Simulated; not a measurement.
How long does CCSD(T) take for SiSbH5SeO?

SiSbH5SeO (SMILES [OH][SbH][SiH2][SeH]) has 9 atoms, and is taken here as neutral and with spin multiplicity 1. A run at the CCSD(T)/def2-TZVPP level (241 basis functions) needed 98 s, on 4 threads of an AMD EPYC 9R45 (Zen 5). Every run below took under five minutes.

Neighbour distances include: Si–Sb 2.59 Å, Sb–O 1.99 Å, Si–Se 2.27 Å, Sb–H 1.71 Å. Single points, run with an electronic-structure code. Settings: core potential. Each one ran with 4 threads of an AMD EPYC 9R45 (Zen 5).

Method     Basis                       Energy (hartree)  Correlation energy (hartree)  HOMO–LUMO gap (eV)  Dipole (D)  Wall time  Notes
BLYP-D4    def2-TZVPP (241 functions)  −3009.59851       –                             3.13                –           1.1 s
revPBE-D4  def2-TZVPP (241 functions)  −3009.40108       –                             3.25                –           1.1 s
B97M-V     def2-TZVPP (241 functions)  −3009.07760       –                             3.67                –           4.1 s
r²SCAN-D4  def2-TZVPP (241 functions)  −3009.63613       –                             3.67                2.58        2.2 s      also forces
HSE06-D4   def2-TZVPP (241 functions)  −3009.13082       –                             4.31                –           1.9 s
PBE0-D4    def2-TZVPP (241 functions)  −3009.14020       –                             5.07                –           1.8 s
ωB97X-V    def2-TZVPP (241 functions)  −3009.30033       –                             9.19                –           4.0 s
B2PLYP     def2-TZVPP (241 functions)  −3008.85140       –                             –                   –           3.1 s      19 frozen orbitals
MP2        def2-QZVPP (448 functions)  −3007.52346       −1.57359                      –                   –           11 s       19 frozen orbitals
RPA@PBE    def2-TZVPP (241 functions)  −3007.34939       −1.53203                      –                   –           2.8 s      19 frozen orbitals
CCSD(T)    def2-TZVPP (241 functions)  −3006.94427       −1.05695                      –                   –           98 s       19 frozen orbitals

With matching settings and hardware, B2PLYP/def2-TZVPP took about 2.9 times as long as BLYP-D4/def2-TZVPP, RPA@PBE/def2-TZVPP about 2.6 times and CCSD(T)/def2-TZVPP about 93 times. No ratio to BLYP-D4/def2-TZVPP is drawn for r²SCAN-D4/def2-TZVPP or MP2/def2-QZVPP, since the runs differ in settings.

The CCSD(T)/def2-TZVPP run was launched with:
    dft run in.yaml --threads 4 --pin off --events-out ev --progress --plain --max-ram 10444MiB

Each time is the wall time of a single run on a host shared with other jobs, which makes it rough. The times of the program are those of a development build of December 2026. Unless noted, its times include a search for a lower state from other starts. Results belong to these settings; their convergence is not shown here.
